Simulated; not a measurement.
# AlBSiH4O: results and run times by method

AlBSiH4O has 8 atoms, and is taken here as neutral and with spin multiplicity 1. A run at the CCSD(T)/def2-TZVPP level (202 basis functions) finished in 47 s, on 2 threads of an Arm Neoverse V2. Every run below took under a minute.

Neighbour distances include: Al–Si 2.46 Å, Si–O 1.72 Å, Al–B 2.18 Å, B–O 1.36 Å. Single points, run with an electronic-structure code. Settings: def2-TZVPP (202 functions). Each run used 2 threads of an Arm Neoverse V2.
- PBE-D4: 2.2 s; energy −634.06510 hartree
- r²SCAN-D4: 4.9 s; energy −634.36240 hartree
- B3LYP-D4: 2.9 s; energy −634.53403 hartree
- PBE0-D4: 3.0 s; energy −634.12189 hartree, HOMO–LUMO gap 3.89 eV
- ωB97M-V: 11 s; energy −634.39506 hartree
- CCSD(T) (12 frozen orbitals): 47 s; energy −633.38907 hartree, correlation energy −0.58387 hartree

On like hardware and at like settings, r²SCAN-D4 took about 2.2 times as long as PBE-D4, ωB97M-V about 4.8 times and CCSD(T) about 21 times.

The CCSD(T) run was launched with `dft run in.yaml --threads 2 --pin off --events-out ev --progress --plain --max-ram 4352MiB`.

Each time is the wall time of a single run on a shared host, where other jobs can slow it. The program was a development build of December 2026, and later builds may differ in speed. Unless noted, its times include a search for a lower state from other starts. Results belong to these settings; their convergence is not shown here.
